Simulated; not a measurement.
# Si2H4Cl at 6 levels of theory: results, times and hardware

Si2H4Cl (SMILES [SiH3][SiH+]Cl) has 7 atoms, and is taken here with a charge of +1 and with spin multiplicity 1. A run at the CCSD(T)/def2-TZVPP level (182 basis functions) needed 21 s, on 2 threads of an Arm Neoverse V2. Every run below took under a minute.

Neighbour distances: Si–Cl 1.97 Å, Si–Si 2.37 Å, Si–H 1.48 Å. Single points, computed with an electronic-structure code. Settings: def2-TZVPP (182 functions). Each run used 2 threads of an Arm Neoverse V2.

| Method | Energy (hartree) | Correlation energy (hartree) | HOMO–LUMO gap (eV) | Wall time | Notes |
| --- | --- | --- | --- | --- | --- |
| PBE-D4 | −1040.85640 | – | – | 1.6 s |  |
| r²SCAN-D4 | −1041.25792 | – | – | 3.5 s |  |
| B3LYP-D4 | −1041.41326 | – | – | 2.0 s |  |
| PBE0-D4 | −1040.94985 | – | 5.37 | 2.1 s |  |
| ωB97M-V | −1041.26886 | – | – | 7.0 s |  |
| CCSD(T) | −1039.95770 | −0.47798 | – | 21 s | 15 frozen orbitals |

With matching settings and hardware, r²SCAN-D4 took about 2.3 times as long as PBE-D4, ωB97M-V about 4.5 times and CCSD(T) about 13 times.

The CCSD(T) run was launched with `dft run in.yaml --threads 2 --pin off --events-out ev --progress --plain --max-ram 4352MiB`.

Times are wall-clock times, each measured once on a shared host, where other jobs can slow it. The program was a development build of December 2026, and later builds may differ in speed. Unless noted, its times include a search for a lower state from other starts. Results belong to these settings; their convergence is not shown here.
